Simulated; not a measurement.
# The cost of calculations on CH4S

CH4S has 6 atoms, and is taken here as neutral and with spin multiplicity 1. A run at the CCSD(T)/def2-TZVPP level (129 basis functions) finished in 3.0 s, on 2 threads of an Intel Xeon 6975P-C (Granite Rapids). Every run below took under ten seconds.

Neighbour distances: C–S 1.63 Å, S–H 1.37 to 1.38 Å, C–H 1.08 Å. Single points, computed with an electronic-structure code. Settings: def2-TZVPP (129 functions). Each one ran with 2 threads of an Intel Xeon 6975P-C (Granite Rapids).
- PBE-D4: 0.50 s; energy −438.40441 hartree
- r²SCAN-D4: 1.3 s; energy −438.57614 hartree
- B3LYP-D4: 0.60 s; energy −438.65732 hartree
- PBE0-D4: 0.95 s; energy −438.44114 hartree, HOMO–LUMO gap 5.80 eV
- ωB97M-V: 2.2 s; energy −438.57186 hartree
- CCSD(T) (6 frozen orbitals): 3.0 s; energy −438.06037 hartree, correlation energy −0.42225 hartree

At the same numerical settings on the same kind of machine, ωB97M-V took about 1.7 times as long as r²SCAN-D4, and CCSD(T) about 2.3 times. No ratio to r²SCAN-D4 is drawn for B3LYP-D4 or PBE0-D4, because of a very short run.

The CCSD(T) run was launched with `dft run in.yaml --threads 2 --pin off --events-out ev --progress --plain --max-ram 4352MiB`.

Each time is the wall time of a single run on a shared host, where other jobs can slow it. The program was a development build of December 2026, and later builds may differ in speed. Unless noted, its times include a search for a lower state from other starts. Results belong to these settings; their convergence is not shown here.
